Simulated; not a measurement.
CH7AlClNSi at 8 levels of theory: results, times and hardware

CH7AlClNSi has 12 atoms, and is taken here as neutral and with spin multiplicity 1. A run at the CCSD(T)/def2-TZVPP level (286 basis functions) needed 3.7 min, on 4 threads of an Arm Neoverse V2.

Neighbour distances include: Si–Cl 2.07 Å, Al–N 1.98 Å, Si–C 1.84 Å, Al–C 1.97 Å. Single points, computed with an electronic-structure code. Each one ran with 4 threads of an Arm Neoverse V2.

Method     Basis                       Energy (hartree)  Correlation energy (hartree)  HOMO–LUMO gap (eV)  Dipole (D)  Wall time  Notes
PBE-D4     def2-TZVPP (286 functions)  −1088.70941       –                             4.67                3.06        3.3 s      also forces
r²SCAN-D4  def2-TZVPP (286 functions)  −1089.16913       –                             5.31                3.11        7.0 s      also forces
PBE0-D4    def2-TZVPP (286 functions)  −1088.81203       –                             6.68                –           4.5 s
ωB97M-V    def2-TZVPP (286 functions)  −1089.19684       –                             10.40               3.05        16 s       also forces
ωB97X-V    def2-TZVPP (286 functions)  −1089.12735       –                             10.90               –           11 s
B2PLYP     def2-TZVPP (286 functions)  −1088.85308       –                             –                   –           8.0 s      17 frozen orbitals
MP2        def2-QZVPP (534 functions)  −1087.73983       −0.84749                      –                   –           33 s       17 frozen orbitals
CCSD(T)    def2-TZVPP (286 functions)  −1087.73886       −0.88010                      –                   –           3.7 min    17 frozen orbitals

At the same numerical settings on the same kind of machine, r²SCAN-D4/def2-TZVPP took about 2.1 times as long as PBE-D4/def2-TZVPP, and ωB97M-V/def2-TZVPP about 4.8 times. No ratio to PBE-D4/def2-TZVPP is drawn for the other higher levels, since the runs differ in settings.

The CCSD(T)/def2-TZVPP run was launched with:
    dft run in.yaml --threads 4 --pin off --events-out ev --progress --plain --max-ram 10444MiB

Each time is the wall time of a single run on a shared host, where other jobs can slow it. The times of the program are those of a development build of December 2026. Unless noted, its times include a search for a lower state from other starts. The results hold for the settings shown, and need not be converged.
